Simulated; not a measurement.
# What PBE and CCSD(T) cost for CH4AlBMg

CH4AlBMg has 8 atoms, and is taken here as neutral and with spin multiplicity 1. A run at the CCSD(T)/def2-TZVPP level (192 basis functions) needed 2.0 min, on 2 threads of an Arm Neoverse N1. Every run below took under five minutes.

Neighbour distances include: Mg–Al 2.84 Å, Al–C 1.96 Å, Al–B 2.00 Å, Mg–B 2.21 Å. Single points, computed with an electronic-structure code. Settings: def2-TZVPP (192 functions). Hardware for each run: 2 threads of an Arm Neoverse N1.

| Method | Energy (hartree) | Correlation energy (hartree) | HOMO–LUMO gap (eV) | Wall time | Notes |
| --- | --- | --- | --- | --- | --- |
| PBE-D4 | −507.45698 | – | – | 3.8 s |  |
| r²SCAN-D4 | −507.70895 | – | – | 9.0 s |  |
| B3LYP-D4 | −507.86472 | – | – | 5.5 s |  |
| PBE0-D4 | −507.50260 | – | 2.42 | 6.0 s |  |
| ωB97M-V | −507.72916 | – | – | 21 s |  |
| CCSD(T) | −506.94997 | −0.63390 | – | 2.0 min | 8 frozen orbitals |

With matching settings and hardware, r²SCAN-D4 took about 2.4 times as long as PBE-D4, ωB97M-V about 5.5 times and CCSD(T) about 31 times.

The CCSD(T) run was launched with `dft run in.yaml --threads 2 --pin off --events-out ev --progress --plain --max-ram 4352MiB`.

Each time is the wall time of a single run on a host shared with other jobs, which makes it rough. The times of the program are those of a development build of December 2026. Unless noted, its times include a search for a lower state from other starts. Results belong to these settings; their convergence is not shown here.
